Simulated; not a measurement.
# Si10PN16 at 3 levels of theory: results, times and hardware

The system is a supercell of composition Si10PN16 with a charge of −1 per cell. A run at the HSE06 level (27 atoms, 1×1×1 shifted k mesh) needed 28 s, on 8 threads of an Arm Neoverse V2, building on an earlier run.

Cell: 27 atoms, edges of 7.663, 7.663 and 5.852 Å, angles of 90°, 90° and 120°, 11.02 Å³ per atom. Single points with forces, run with an electronic-structure code. Settings: a 1×1×1 shifted k mesh; spin-polarised; total moment held. Each run used 8 threads of an Arm Neoverse V2.

| Method | Basis | Gap (eV) | Largest force (eV/Å) | Net moment (μB) | Wall time | Notes |
| --- | --- | --- | --- | --- | --- | --- |
| PBE | PAW (an earlier set), 550 eV | 0.49 | 0.024 | 2.00 | 3.7 s |  |
| r²SCAN | PAW (an earlier set), 500 eV | 0.77 | 0.338 | 2.00 | 6.9 s |  |
| HSE06 | PAW (an earlier set), 420 eV | 1.46 | 0.518 | 2.00 | 28 s | started from an earlier run; also populations, field gradients and analysis of states |

No ratio to PBE is drawn for r²SCAN or HSE06, since the runs differ in settings. At one k point in this cell, the results of HSE06 may be off.

The HSE06 run was launched with `dft run input.yaml --threads 8 --pin off --max-ram 19783MiB --backend cpu --events-out ev --progress --plain --runs-dir out`.

Each time is the wall time of a single run on a host shared with other jobs, which makes it rough. The times of the program are those of a development build of December 2026. With spin, its times can include a search for a lower state. Gaps lie between the cell's highest filled and lowest empty level on the k mesh. The 1×1×1 mesh is coarse, and a denser one would cost more. The results hold for the settings shown, and need not be converged.
